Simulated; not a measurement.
Timings for BeAl35N36H: PBE, HSE06 and more

The system is a supercell of composition BeAl35N36H with a charge of −1 per cell. A run at the HSE06 level (73 atoms, 1×1×1 shifted k mesh) needed 1.8 min, on 8 threads of an Intel Xeon Platinum 8488C (Sapphire Rapids), building on an earlier run. Every run below took under five minutes.

Cell: 73 atoms, edges of 9.389, 9.389 and 10.035 Å, angles of 90°, 90° and 120°, 10.49 Å³ per atom. Single points with forces, run with an electronic-structure code. Settings: spin-polarised; total moment held. Each one ran with 8 threads of an Intel Xeon Platinum 8488C (Sapphire Rapids).

Method  Basis                         k mesh         Gap (eV)  Largest force (eV/Å)  Net moment (μB)  Wall time  Notes
PBE     PAW (an earlier set), 420 eV  2×2×2 shifted  1.01      0.091                 1.00             31 s       started from an earlier run; also populations, field gradients and analysis of states
r²SCAN  PAW (an earlier set), 500 eV  1×1×1 shifted  1.74      0.291                 1.00             16 s
HSE06   PAW (an earlier set), 420 eV  1×1×1 shifted  2.46      0.340                 1.00             1.8 min    started from an earlier run; also populations, field gradients and analysis of states

No ratio to PBE is drawn for r²SCAN or HSE06, since the runs differ in settings.

The HSE06 run was launched with:
    dft run input.yaml --threads 8 --pin off --max-ram 19783MiB --backend cpu --events-out ev --progress --plain --runs-dir out

Times are wall-clock times, each measured once on a host shared with other jobs, which makes it rough. The program was a development build of December 2026, and later builds may differ in speed. With spin, its times can include a search for a lower state. Gaps lie between the cell's highest filled and lowest empty level on the k mesh. The 1×1×1 mesh is coarse, and a denser one would cost more. Results belong to these settings; their convergence is not shown here.
